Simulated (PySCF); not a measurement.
# The cost of calculations on C6H4N2

C6H4N2 (SMILES CC#CC(C#N)C#N) has 12 atoms, and is taken here as neutral and with spin multiplicity 1. An NMR calculation at the PBE0/pcSseg-1 level (156 basis functions) took 16 s in PySCF, on 1 thread of an Arm Neoverse V1. Every run below took under a minute.

Neighbour distances: C–N 1.14 Å, C–C 1.20 to 1.46 Å, C–H 1.09 to 1.10 Å. NMR calculations, computed with PySCF 2.14.0 (with in-house routines). Settings: density fitting. Each run used 1 thread of an Arm Neoverse V1.
- KT3 (6-311G**, 168 functions; also fields on a grid): 31 s; mean C shielding 130.7 ppm, mean H shielding 29.45 ppm, HOMO–LUMO gap 5.97 eV
- B3LYP (ANO-RCC-VDZP, 132 functions; also field gradients): 26 s; mean C shielding 125.2 ppm, mean H shielding 29.06 ppm, HOMO–LUMO gap 7.49 eV
- PBE0 (pcSseg-1, 156 functions; also field gradients): 16 s; mean C shielding 118.7 ppm, mean H shielding 29.03 ppm, HOMO–LUMO gap 8.25 eV

No ratio to KT3/6-311G** is drawn for B3LYP/ANO-RCC-VDZP or PBE0/pcSseg-1, since the runs differ in settings.

Times are wall-clock times, each measured once on a shared host, where other jobs can slow it. Results belong to these settings; their convergence is not shown here.
